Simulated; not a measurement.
# How long does r²SCAN take for CaTi2O5?

The system is a crystal of composition CaTi2O5. A run at the r²SCAN level (16 atoms, 7×2×5 k mesh) took 50 s, on 1 thread of an Intel Xeon Platinum 8375C (Ice Lake). Every run below took under a minute.

Cell: 16 atoms, space group Pmmn, edges of 3.617, 11.610 and 4.898 Å, angles of 90°, 12.86 Å³ per atom. Single points with forces, stress, populations and field gradients, run with an electronic-structure code. Settings: a 7×2×5 k mesh; no spin polarisation. Hardware for each run: 1 thread of an Intel Xeon Platinum 8375C (Ice Lake).
- PBE (plane waves to 420 eV with PAW; also fields on a grid): 27 s; gap 3.04 eV, pressure 2.4 GPa, largest force 0.239 eV/Å
- r²SCAN (plane waves to 500 eV with PAW): 50 s; gap 3.46 eV, pressure −1.4 GPa, largest force 0.401 eV/Å

No cost ratio is given, since the runs differ in settings.

The r²SCAN run was launched with `dft run input.yaml --threads 1 --pin off --max-ram 3072MiB --backend cpu --events-out ev --progress --plain --runs-dir out`.

Times are wall-clock times, each measured once on a shared host, where other jobs can slow it. The program was a development build of December 2026, and later builds may differ in speed. Gaps are read on the k mesh, which can miss the band edges. Results belong to these settings; their convergence is not shown here.
